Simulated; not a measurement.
# Timings for C2H5ClSi2: PBE, CCSD(T) and more

C2H5ClSi2 (SMILES [SiH3][Si]1(Cl)C=C1) has 10 atoms, and is taken here as neutral and with spin multiplicity 1. A run at the CCSD(T)/def2-TZVPP level (258 basis functions) needed 59 s, on 4 threads of an Intel Xeon Platinum 8375C (Ice Lake). Every run below took under five minutes.

Neighbour distances include: Si–Cl 2.06 Å, Si–Si 2.32 Å, Si–C 1.80 Å, C–C 1.34 Å. Single points, computed with an electronic-structure code. Each one ran with 4 threads of an Intel Xeon Platinum 8375C (Ice Lake).

| Method | Basis | Energy (hartree) | Correlation energy (hartree) | HOMO–LUMO gap (eV) | Dipole (D) | Wall time | Notes |
| --- | --- | --- | --- | --- | --- | --- | --- |
| PBE-D4 | def2-TZVPP (258 functions) | −1117.86379 | – | 4.60 | 1.58 | 2.0 s | also forces |
| r²SCAN-D4 | def2-TZVPP (258 functions) | −1118.32063 | – | 5.07 | 1.64 | 3.4 s | also forces |
| B3LYP-D4 | def2-TZVPP (258 functions) | −1118.52222 | – | 6.36 | 1.60 | 3.9 s | also forces |
| PBE0-D4 | def2-TZVPP (258 functions) | −1117.96547 | – | 6.76 | – | 2.5 s |  |
| ωB97X-V | def2-TZVPP (258 functions) | −1118.26579 | – | 11.19 | – | 6.0 s |  |
| B2PLYP | def2-TZVPP (258 functions) | −1118.00252 | – | – | – | 4.2 s | 17 frozen orbitals |
| MP2 | def2-QZVPP (474 functions) | −1116.88641 | −0.79524 | – | – | 15 s | 17 frozen orbitals |
| CCSD(T) | def2-TZVPP (258 functions) | −1116.88869 | −0.83138 | – | – | 59 s | 17 frozen orbitals |

On like hardware and at like settings, r²SCAN-D4/def2-TZVPP took about 1.7 times as long as PBE-D4/def2-TZVPP, and B3LYP-D4/def2-TZVPP about 1.9 times. No ratio to PBE-D4/def2-TZVPP is drawn for the other higher levels, since the runs differ in settings.

The CCSD(T)/def2-TZVPP run was launched with `dft run in.yaml --threads 4 --pin off --events-out ev --progress --plain --max-ram 10444MiB`.

Times are wall-clock times, each measured once on a shared host, where other jobs can slow it. The times of the program are those of a development build of December 2026. Unless noted, its times include a search for a lower state from other starts. Results belong to these settings; their convergence is not shown here.
